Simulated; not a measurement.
# ZrTiCu: results and run times by method

The system is a crystal of composition ZrTiCu. A run at the r²SCAN level (3 atoms, 16×16×16 k mesh) took 24 s, on 2 threads of an AMD EPYC 9R45 (Zen 5). Every run below took under five minutes.

Cell: 3 atoms, space group I4mm, edges of 5.866 Å, angles of 149.6°, 149.6° and 43.6°, 17.22 Å³ per atom. Single points with forces and stress, computed with an electronic-structure code. Settings: no spin polarisation.

| Method | Basis | k mesh | Gap (eV) | Pressure (GPa) | Largest force (eV/Å) | Wall time | Hardware | Notes |
| --- | --- | --- | --- | --- | --- | --- | --- | --- |
| PBE | PAW, 420 eV | 12×12×12 | none | 1.6 | 0.085 | 6.8 s | 2 threads, Arm Neoverse V2 |  |
| PBEsol | PAW, 420 eV | 18×18×18 | none | −3.4 | 0.020 | 3.4 min | 1 thread, Arm Neoverse V1 | also analysis of states |
| r²SCAN | PAW, 500 eV | 16×16×16 | none | 0.0 | 0.042 | 24 s | 2 threads, AMD EPYC 9R45 (Zen 5) | also Bader charges and fields on a grid |

No ratio to PBE is drawn for r²SCAN, since the runs differ in hardware and settings.

The r²SCAN run was launched with `dft run input.yaml --threads 2 --pin off --max-ram 5120MiB --backend cpu --events-out ev --progress --plain --runs-dir out`.

Each time is the wall time of a single run on a host shared with other jobs, which makes it rough. The times of the program are those of a development build of December 2026. The results hold for the settings shown, and need not be converged.
